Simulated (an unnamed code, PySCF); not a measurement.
# Timings for C4H11NSSi: r²SCAN, CCSD(T) and more

C4H11NSSi (SMILES CN[SiH]1CC(C)S1) has 18 atoms, and is taken here as neutral and with spin multiplicity 1. A run at the CCSD(T)/def2-SVP level (161 basis functions) finished in 43 s in the unnamed code, on 4 threads of an Arm Neoverse V2.

Neighbour distances include: Si–S 2.18 Å, C–S 1.89 Å, Si–N 1.72 Å, Si–C 1.89 Å. Single points, run with the unnamed code. Each one ran with 4 threads of an Arm Neoverse V2.
- MP2 (def2-TZVPP, 393 functions; 15 frozen orbitals): 11 s; energy −900.13662 hartree, correlation energy −1.19961 hartree
- CCSD(T) (def2-SVP, 161 functions; 15 frozen orbitals): 43 s; energy −899.53476 hartree, correlation energy −1.07739 hartree

No ratio is drawn from the two times, since the runs differ in settings.

Another geometry was used too. Neighbour distances include: Si–S 2.15 Å, C–S 1.85 Å, Si–N 1.71 Å, Si–C 1.90 Å. NMR calculation with field gradients, computed with PySCF 2.14.0 (with in-house routines). Settings: pcSseg-1 (188 functions); density fitting; PBE0. Result: mean C shielding 153.9 ppm, mean H shielding 29.37 ppm, HOMO–LUMO gap 6.83 eV.

Neighbour distances include: Si–S 2.15 Å, C–S 1.85 Å, Si–N 1.71 Å, Si–C 1.90 Å. Single point, computed with the unnamed code. Settings: def2-SVP (161 functions); no search from other starts. r²SCAN-D4 took 2.4 s on 4 threads of an Arm Neoverse V2. Result: energy −900.96463 hartree.

The CCSD(T)/def2-SVP run was launched with `dft run input.yaml --threads 4 --pin off --max-ram 7830MiB --events-out events.jsonl --progress --plain --runs-dir runs`.

Times are wall-clock times, each measured once on a shared host, where other jobs can slow it. The unnamed code was a development build of December 2026, and later builds may differ in speed. Unless noted, its times include a search for a lower state from other starts. Results belong to these settings; their convergence is not shown here.
